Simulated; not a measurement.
# What PBE and r²SCAN cost for CrN

The system is a crystal of composition CrN. A run at the r²SCAN level (4 atoms, 7×7×4 k mesh) took 5.2 s, on 1 thread of an Arm Neoverse V2.

Starting cell: 4 atoms, space group P6_3mc, edges of 3.031, 3.031 and 4.855 Å, angles of 90°, 90° and 120°, 9.66 Å³ per atom. Relaxation of cell and atoms, run with an electronic-structure code. Further output: populations. Settings: plane waves to 420 eV with PAW; a 6×6×4 k mesh; spin-polarised. PBE took 31 s on 1 thread of an Intel Xeon Platinum 8375C (Ice Lake). Result: relaxed volume 10.76 Å³/atom, no gap, net moment 4.24 μB.

Another cell: 4 atoms, space group P6_3mc, edges of 2.983, 2.983 and 4.776 Å, angles of 90°, 90° and 120°, 9.20 Å³ per atom. Single point with forces and stress, run with an electronic-structure code. Settings: plane waves to 500 eV with PAW; a 7×7×4 k mesh; no spin polarisation. r²SCAN took 5.2 s on 1 thread of an Arm Neoverse V2. Result: no gap, pressure 27.0 GPa, largest force 0.510 eV/Å.

The forces show that the atoms are well away from equilibrium.

The r²SCAN run was launched with `dft run input.yaml --threads 1 --pin off --max-ram 2560MiB --backend cpu --events-out ev --progress --plain --runs-dir out`.

Each time is the wall time of a single run on a shared host, where other jobs can slow it. The times of the program are those of a development build of December 2026. The results hold for the settings shown, and need not be converged.
